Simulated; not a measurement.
# Timings for C7H14O2: r²SCAN, PBE0 and more

C7H14O2 (SMILES COC1CCCC1CO) has 23 atoms, and is taken here as neutral and with spin multiplicity 1. A run at the PBE0-D4/def2-TZVP level (363 basis functions) needed 8.1 s, on 4 threads of an Arm Neoverse V1.

Neighbour distances: C–O 1.40 to 1.41 Å, C–C 1.52 to 1.55 Å, O–H 0.96 Å, C–H 1.09 to 1.10 Å. Single points, computed with an electronic-structure code. Each run used 4 threads of an Arm Neoverse V1.
- r²SCAN-D4 (def2-SVP, 196 functions; no search from other starts): 3.0 s; energy −425.04008 hartree
- HF (STO-3G, 59 functions): 0.36 s; energy −417.70930 hartree

No cost ratio is given, since the runs differ in settings.

Another geometry was used too. Neighbour distances: C–O 1.41 to 1.42 Å, C–C 1.53 to 1.55 Å, O–H 0.98 Å, C–H 1.11 to 1.12 Å. Single point, computed with an electronic-structure code. Settings: def2-TZVP (363 functions). PBE0-D4 took 8.1 s on 4 threads of an Arm Neoverse V1. Result: energy −425.28696 hartree.

The PBE0-D4/def2-TZVP run was launched with `dft run input.yaml --threads 4 --pin off --max-ram 8700MiB --events-out events.jsonl --progress --plain --runs-dir runs`.

Times are wall-clock times, each measured once on a host shared with other jobs, which makes it rough. The times of the program are those of a development build of December 2026. Unless noted, its times include a search for a lower state from other starts. Results belong to these settings; their convergence is not shown here.
